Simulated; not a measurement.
# Timings for PdTe2: PBE, CCSD(T) and more

PdTe2 has 3 atoms, and is taken here with a charge of −1 and with spin multiplicity 2. A run at the CCSD(T)/def2-SVPD level (104 basis functions) needed 27 s, on 4 threads of an AMD EPYC 7B13 (Zen 3), building on an earlier run.

Neighbour distances: Te–Te 3.37 Å, Pd–Te 2.46 Å. Single points, run with an electronic-structure code. Settings: unrestricted; no search from other starts; core potential. Each one ran with 4 threads of an AMD EPYC 7B13 (Zen 3).

| Method | Basis | Energy (hartree) | Correlation energy (hartree) | Wall time | Notes |
| --- | --- | --- | --- | --- | --- |
| PBE-D4 | def2-TZVPD (158 functions) | −664.13141 | – | 2.4 s | started from an earlier run |
| B97M-V | def2-TZVPD (158 functions) | −664.06451 | – | 8.5 s | started from an earlier run |
| r²SCAN-D4 | def2-TZVPD (158 functions) | −664.36571 | – | 5.5 s | started from an earlier run |
| HF | def2-TZVPD (158 functions) | −661.14404 | – | 7.0 s | started from an earlier run |
| HSE06-D4 | def2-TZVPD (158 functions) | −664.11247 | – | 4.7 s | started from an earlier run |
| ωB97M-V | def2-TZVPD (158 functions) | −663.95303 | – | 43 s | started from an earlier run |
| ωB97X-V | def2-TZVPD (158 functions) | −664.00755 | – | 33 s | started from an earlier run |
| B2GP-PLYP | def2-SVPD (104 functions) | −663.10039 | – | 14 s | 8 frozen orbitals; also forces |
| MP2 | def2-TZVPD (158 functions) | −662.55111 | −1.40705 | 5.5 s | 8 frozen orbitals; started from an earlier run |
| RPA@PBE | def2-TZVPD (158 functions) | −662.92264 | −1.85437 | 5.5 s | 8 frozen orbitals; started from an earlier run |
| CCSD(T) | def2-SVPD (104 functions) | −661.75548 | −0.65971 | 27 s | 8 frozen orbitals; started from an earlier run |

No ratio to PBE-D4/def2-TZVPD is drawn for the higher levels, because of different settings or a start from an earlier run. ⟨S²⟩ of the unrestricted determinant reaches 1.53, against 0.75 for a pure spin state. The T1 diagnostic reaches 0.066, so coupled cluster is less dependable here than usual.

The CCSD(T)/def2-SVPD run was launched with `dft run in.yaml --threads 4 --pin off --events-out ev --progress --plain --max-ram 3916MiB`.

Each time is the wall time of a single run on a host shared with other jobs, which makes it rough. The times of the program are those of a development build of December 2026. The results hold for the settings shown, and need not be converged.
